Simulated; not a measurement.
# The cost of calculations on LaPdGe

The system is a periodic cell of composition LaPdGe. A run at the r²SCAN level (24 atoms, 3×3×3 k mesh) took 30 s, on 8 threads of an Arm Neoverse V1. Every run below took under a minute.

Cell: 24 atoms, space group C2/m, edges of 8.751, 8.751 and 9.392 Å, angles of 102.5°, 104.9° and 119.5°, 23.02 Å³ per atom. Single point with forces and stress, run with an electronic-structure code. Settings: plane waves to 500 eV with PAW; a 3×3×3 k mesh; no spin polarisation. r²SCAN took 30 s on 8 threads of an Arm Neoverse V1. Result: no gap, pressure 0.0 GPa, largest force 0.031 eV/Å.

Another cell: 24 atoms, space group C2/m, edges of 8.861, 8.861 and 9.222 Å, angles of 102.6°, 106.1° and 119°, 23.01 Å³ per atom. Single point with forces, stress and fields on a grid, run with an electronic-structure code. Settings: plane waves to 420 eV with PAW; a 3×3×3 k mesh; no spin polarisation. PBE took 5.5 s on 8 threads of an AMD EPYC 9R45 (Zen 5). Result: no gap, pressure 0.1 GPa, largest force 0.032 eV/Å.

The r²SCAN run was launched with `dft run input.yaml --threads 8 --pin off --max-ram 14336MiB --backend cpu --events-out ev --progress --plain --runs-dir out`.

Each time is the wall time of a single run on a host shared with other jobs, which makes it rough. The program was a development build of December 2026, and later builds may differ in speed. The results hold for the settings shown, and need not be converged.
